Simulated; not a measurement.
Al48N47O: results and run times by method

The system is a supercell of composition Al48N47O. A run at the HSE06 level (96 atoms, 1×1×1 shifted k mesh) needed 44 s, on one NVIDIA GB300 GPU and 8 threads of an Arm Neoverse V2. Every run below took under a minute.

Cell: 96 atoms, edges of 9.341, 10.787 and 9.967 Å, angles of 90°, 10.46 Å³ per atom. Single points with forces, populations and analysis of states, computed with an electronic-structure code. Settings: a 1×1×1 shifted k mesh; spin-polarised; symmetry off.

Method  Basis        Gap (eV)  Largest force (eV/Å)  Net moment (μB)  Wall time  Hardware
PBE     PAW, 420 eV  0.20      0.038                 1.00             8.7 s      1 × NVIDIA H100 + 4 threads, AMD EPYC 7R13 (Zen 3)
r²SCAN  PAW, 500 eV  0.25      0.163                 1.00             9.6 s      1 × NVIDIA H100 + 4 threads, AMD EPYC 7R13 (Zen 3)
HSE06   PAW, 420 eV  0.64      0.286                 1.00             44 s       1 × NVIDIA GB300 + 8 threads, Arm Neoverse V2

No ratio to PBE is drawn for r²SCAN or HSE06, since the runs differ in hardware or settings. From PBE to HSE06 the gap goes from 0.20 to 0.64 eV.

The HSE06 run was launched with:
    dft run in.yaml --threads 8 --pin off --max-ram 118750MiB --runs-dir r --events-out ev --progress --plain --backend cuda --devices 0,

Times are wall-clock times, each measured once on a host shared with other jobs, which makes it rough. Other jobs may have used the GPU too. The program was a development build of December 2026, and later builds may differ in speed. With spin, its times can include a search for a lower state. Gaps lie between the cell's highest filled and lowest empty level on the k mesh. Results belong to these settings; their convergence is not shown here.
